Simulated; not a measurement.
# What HF and r²SCAN cost for GaH2O

GaH2O has 4 atoms, and is taken here as neutral and with spin multiplicity 2. A run at the r²SCAN-D4/def2-SVP level (56 basis functions) finished in 2.5 s, on 1 thread of an Arm Neoverse V2. Every run below took under ten seconds.

Neighbour distances: Ga–O 1.65 Å. No bond of normal length joins GaO, H and H, which come within 0.81 Å. Single points, computed with an electronic-structure code. Settings: unrestricted. Each run used 1 thread of an Arm Neoverse V2.
- r²SCAN-D4 (def2-SVP, 56 functions; no search from other starts): 2.5 s; energy −2000.83688 hartree
- HF (STO-3G, 25 functions): 2.2 s; energy −1975.93822 hartree

No ratio is drawn from the two times, since the runs differ in settings. ⟨S²⟩ of the unrestricted determinant reaches 1.51, against 0.75 for a pure spin state.

The r²SCAN-D4/def2-SVP run was launched with `dft run input.yaml --threads 1 --pin off --max-ram 2610MiB --events-out events.jsonl --progress --plain --runs-dir runs`.

Each time is the wall time of a single run on a shared host, where other jobs can slow it. The times of the program are those of a development build of December 2026. Unless noted, its times include a search for a lower state from other starts. The results hold for the settings shown, and need not be converged.
